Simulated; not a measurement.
# How long does r²SCAN take for In4SbN3?

The system is a crystal of composition In4SbN3. A run at the r²SCAN level (8 atoms, 8×8×4 k mesh) took 40 s, on 4 threads of an Arm Neoverse V2. Every run below took under five minutes.

Cell: 8 atoms, space group Cm, edges of 6.636, 6.636 and 6.729 Å, angles of 98.6°, 98.6° and 32°, 19.37 Å³ per atom. Single points with forces, stress and bands on a path, run with an electronic-structure code. Settings: an 8×8×4 k mesh; no spin polarisation. Hardware for each run: 4 threads of an Arm Neoverse V2.
- PBE (plane waves to 420 eV with PAW; also fields on a grid): 24 s; no gap, pressure 2.9 GPa, largest force 0.118 eV/Å
- r²SCAN (plane waves to 500 eV with PAW): 40 s; no gap, pressure 0.0 GPa, largest force 0.192 eV/Å

No ratio is drawn from the two times, since the runs differ in settings.

Starting cell: 8 atoms, space group Cm, edges of 6.693, 6.693 and 6.818 Å, angles of 98.4°, 98.4° and 32°, 20.00 Å³ per atom. Relaxation of cell and atoms, run with an electronic-structure code. Settings: plane waves to 500 eV with PAW; a 6×6×4 k mesh; no spin polarisation. r²SCAN took 1.8 min on 4 threads of an Arm Neoverse V2. Result: relaxed volume 19.37 Å³/atom, no gap.

The r²SCAN (single point) run was launched with `dft run input.yaml --threads 4 --pin off --max-ram 6451MiB --backend cpu --events-out ev --progress --plain --runs-dir out`.

Times are wall-clock times, each measured once on a host shared with other jobs, which makes it rough. The program was a development build of December 2026, and later builds may differ in speed. Results belong to these settings; their convergence is not shown here.
